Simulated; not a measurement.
# Timings for Si2TeClF: r²SCAN, CCSD(T) and more

Si2TeClF (SMILES F[Si](Cl)=[Si]=[Te]) has 5 atoms, and is taken here as neutral and with spin multiplicity 1. A run at the CCSD(T)/def2-SVP level (94 basis functions) finished in 13 s, on 1 thread of an AMD EPYC 7R43 (Zen 3). Every run below took under a minute.

Neighbour distances: Si–Te 2.30 Å, Si–Cl 2.09 Å, Si–Si 2.49 Å, Si–F 1.63 Å. Single points, run with an electronic-structure code. Settings: core potential. Each run used 1 thread of an AMD EPYC 7R43 (Zen 3).
- MP2 (def2-TZVPP, 207 functions; 20 frozen orbitals): 17 s; energy −1405.06285 hartree, correlation energy −1.11160 hartree
- CCSD(T) (def2-SVP, 94 functions; 20 frozen orbitals): 13 s; energy −1404.11028 hartree, correlation energy −0.66531 hartree

No ratio is drawn from the two times, since the runs differ in settings.

Another geometry was used too. Neighbour distances: Si–Te 2.35 Å, Si–Cl 2.08 Å, Si–Si 2.27 Å, Si–F 1.65 Å. Single point, run with an electronic-structure code. Settings: def2-SVP (94 functions); no search from other starts; core potential. r²SCAN-D4 took 3.9 s on 1 thread of an AMD EPYC 7R43 (Zen 3). Result: energy −1406.69312 hartree, HOMO–LUMO gap 1.67 eV.

The CCSD(T)/def2-SVP run was launched with `dft run input.yaml --threads 1 --pin off --max-ram 2610MiB --events-out events.jsonl --progress --plain --runs-dir runs`.

Times are wall-clock times, each measured once on a shared host, where other jobs can slow it. The times of the program are those of a development build of December 2026. Unless noted, its times include a search for a lower state from other starts. The results hold for the settings shown, and need not be converged.
